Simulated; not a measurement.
# What revPBE and B2GP-PLYP cost for C3H6FNO

C3H6FNO has 12 atoms, and is taken here with a charge of +1 and with spin multiplicity 2. A run at the B2GP-PLYP/cc-pVDZ level (114 basis functions) needed 29 s, on 4 threads of an Arm Neoverse V2.

Neighbour distances include: C–F 1.36 Å, C–O 1.37 to 1.46 Å, C–N 1.40 Å, C–C 1.46 to 1.49 Å. Single points, run with an electronic-structure code. Settings: unrestricted. Hardware for each run: 4 threads of an Arm Neoverse V2.

| Method | Basis | Energy (hartree) | Wall time | Notes |
| --- | --- | --- | --- | --- |
| revPBE-D3(BJ)-ATM | def2-TZVPP (270 functions) | −347.43638 | 7.0 s |  |
| B2GP-PLYP | cc-pVDZ (114 functions) | −346.97012 | 29 s | 6 frozen orbitals; also forces |

No cost ratio is given, since the runs differ in settings.

The B2GP-PLYP/cc-pVDZ run was launched with `dft run in.yaml --threads 4 --pin off --events-out ev --progress --plain --max-ram 10444MiB`.

Each time is the wall time of a single run on a shared host, where other jobs can slow it. The times of the program are those of a development build of December 2026. Unless noted, its times include a search for a lower state from other starts. The results hold for the settings shown, and need not be converged.
